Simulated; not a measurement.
# Hf7AlO16 at 3 levels of theory: results, times and hardware

The system is a supercell of composition Hf7AlO16 with a charge of +1 per cell. A run at the HSE06 level (24 atoms, 1×1×1 shifted k mesh) finished in 50 s, on 8 threads of an Intel Xeon 6975P-C (Granite Rapids), building on an earlier run. Every run below took under a minute.

Cell: 24 atoms, edges of 7.192, 7.352 and 7.330 Å, angles of 58.7°, 60.8° and 60.5°, 11.41 Å³ per atom. Single points with forces, run with an electronic-structure code. Settings: a 1×1×1 shifted k mesh; spin-polarised; total moment held. Each one ran with 8 threads of an Intel Xeon 6975P-C (Granite Rapids).

| Method | Basis | Gap (eV) | Largest force (eV/Å) | Net moment (μB) | Wall time | Notes |
| --- | --- | --- | --- | --- | --- | --- |
| PBE | PAW (an earlier set), 550 eV | 0.24 | 0.009 | 2.00 | 4.2 s |  |
| r²SCAN | PAW (an earlier set), 500 eV | 0.34 | 0.475 | 2.00 | 7.1 s |  |
| HSE06 | PAW (an earlier set), 420 eV | 1.03 | 1.099 | 2.00 | 50 s | started from an earlier run; also populations, field gradients and analysis of states |

No ratio to PBE is drawn for r²SCAN or HSE06, since the runs differ in settings. At one k point in this cell, the results of HSE06 may be off.

The HSE06 run was launched with `dft run input.yaml --threads 8 --pin off --max-ram 18841MiB --backend cpu --events-out ev --progress --plain --runs-dir out`.

Each time is the wall time of a single run on a shared host, where other jobs can slow it. The program was a development build of December 2026, and later builds may differ in speed. With spin, its times can include a search for a lower state. Gaps lie between the cell's highest filled and lowest empty level on the k mesh. The 1×1×1 mesh is coarse, and a denser one would cost more. The results hold for the settings shown, and need not be converged.
